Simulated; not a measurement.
# Timings for Ba4Ru: PBE and r²SCAN

The system is a crystal of composition Ba4Ru. A run at the r²SCAN level (5 atoms, 6×6×6 k mesh) finished in 51 s, on 1 thread of an Intel Xeon Platinum 8488C (Sapphire Rapids). Every run below took under five minutes.

Starting cell: 5 atoms, space group P4mm, edges of 6.183, 6.183 and 6.157 Å, angles of 90°, 47.08 Å³ per atom. Relaxation of cell and atoms, run with an electronic-structure code. Further output: fields on a grid. Settings: plane waves to 420 eV with PAW; a 6×6×6 k mesh; no spin polarisation. PBE took 2.3 min on 1 thread of an Intel Xeon Platinum 8488C (Sapphire Rapids). Result: relaxed volume 46.78 Å³/atom, no gap.

Another cell: 5 atoms, space group P4mm, edges of 6.169, 6.169 and 6.147 Å, angles of 90°, 46.78 Å³ per atom. Single point with forces and stress, run with an electronic-structure code. Settings: plane waves to 500 eV with PAW; a 6×6×6 k mesh; no spin polarisation. r²SCAN took 51 s on 1 thread of an Intel Xeon Platinum 8488C (Sapphire Rapids). Result: no gap, pressure −0.2 GPa, largest force 0.274 eV/Å.

The r²SCAN run was launched with `dft run input.yaml --threads 1 --pin off --max-ram 2560MiB --backend cpu --events-out ev --progress --plain --runs-dir out`.

Each time is the wall time of a single run on a host shared with other jobs, which makes it rough. The program was a development build of December 2026, and later builds may differ in speed. Results belong to these settings; their convergence is not shown here.
